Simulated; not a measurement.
# PtNiF6: results and run times by method

The system is a crystal of composition PtNiF6. A run at the r²SCAN level (8 atoms, 8×8×8 k mesh) took 2.6 min, on 1 thread of an Arm Neoverse V1. Every run below took under five minutes.

Cell: 8 atoms, space group Fm-3m, edges of 5.599 Å, angles of 60°, 15.51 Å³ per atom. Single points with forces, stress and populations, run with an electronic-structure code. Settings: spin-polarised. Each run used 1 thread of an Arm Neoverse V1.

| Method | Basis | k mesh | Gap (eV) | Pressure (GPa) | Largest force (eV/Å) | Net moment (μB) | Wall time |
| --- | --- | --- | --- | --- | --- | --- | --- |
| PBE | PAW, 420 eV | 6×6×6 | none | 0.0 | 0.031 | 2.00 | 25 s |
| r²SCAN | PAW, 500 eV | 8×8×8 | 1.39 | −3.8 | 0.280 | 2.00 | 2.6 min |

No ratio is drawn from the two times, since the runs differ in settings.

The r²SCAN run was launched with `dft run input.yaml --threads 1 --pin off --max-ram 2560MiB --backend cpu --events-out ev --progress --plain --runs-dir out`.

Times are wall-clock times, each measured once on a host shared with other jobs, which makes it rough. The times of the program are those of a development build of December 2026. With spin, its times can include a search for a lower state. Gaps are read on the k mesh, which can miss the band edges. Some runs may not have reached the lowest state. The results hold for the settings shown, and need not be converged.
